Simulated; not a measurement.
# Li3In at 3 levels of theory: results, times and hardware

The system is a crystal of composition Li3In. A run at the r²SCAN level (8 atoms, 6×6×8 k mesh) took 1.7 min, on 1 thread of an AMD EPYC 9R45 (Zen 5).

Cell: 8 atoms, space group P6_3/mmc, edges of 5.979, 5.979 and 4.883 Å, angles of 90°, 90° and 120°, 18.90 Å³ per atom. Single points with forces, stress, bands on a path, DOS, Bader charges and populations, run with an electronic-structure code. Settings: a 6×6×8 k mesh; no spin polarisation. Each run used 1 thread of an AMD EPYC 9R45 (Zen 5).

| Method | Basis | Gap (eV) | Pressure (GPa) | Largest force (eV/Å) | Wall time | Notes |
| --- | --- | --- | --- | --- | --- | --- |
| LDA | PAW, 420 eV | none | −2.3 | 0.071 | 70 s | also fields on a grid |
| PBE | PAW, 420 eV | none | 0.0 | 0.002 | 1.7 min |  |
| r²SCAN | PAW, 500 eV | none | −0.1 | 0.034 | 1.7 min | also fields on a grid |

No ratio to PBE is drawn for r²SCAN, since the runs differ in settings.

The r²SCAN run was launched with `dft run input.yaml --threads 1 --pin off --max-ram 2560MiB --backend cpu --events-out ev --progress --plain --runs-dir out`.

Times are wall-clock times, each measured once on a shared host, where other jobs can slow it. The program was a development build of December 2026, and later builds may differ in speed. The results hold for the settings shown, and need not be converged.
